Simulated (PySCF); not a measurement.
# C4H6ClN: results and run times by method

C4H6ClN (SMILES C=C(Cl)N=CC) has 12 atoms, and is taken here as neutral and with spin multiplicity 1. An NMR calculation at the PBE0/pcSseg-1 level (139 basis functions) finished in 16 s in PySCF, on 1 thread of an Arm Neoverse V1. Every run below took under a minute.

Neighbour distances: C–Cl 1.77 Å, C–N 1.26 to 1.35 Å, C–C 1.33 to 1.49 Å, C–H 1.07 to 1.09 Å. NMR calculations, computed with PySCF 2.14.0 (with in-house routines). Settings: density fitting.

| Method | Basis | Mean C shielding (ppm) | Mean H shielding (ppm) | HOMO–LUMO gap (eV) | Wall time | Hardware | Notes |
| --- | --- | --- | --- | --- | --- | --- | --- |
| HSE06 | cc-pVDZ (118 functions) | 88.8 | 27.70 | 4.60 | 15 s | 1 thread, Arm Neoverse V2 |  |
| PBE0 | pcSseg-1 (139 functions) | 71.7 | 27.53 | 5.35 | 16 s | 1 thread, Arm Neoverse V1 | also field gradients |

No cost ratio is given, since the runs differ in hardware and settings.

Times are wall-clock times, each measured once on a shared host, where other jobs can slow it. Results belong to these settings; their convergence is not shown here.
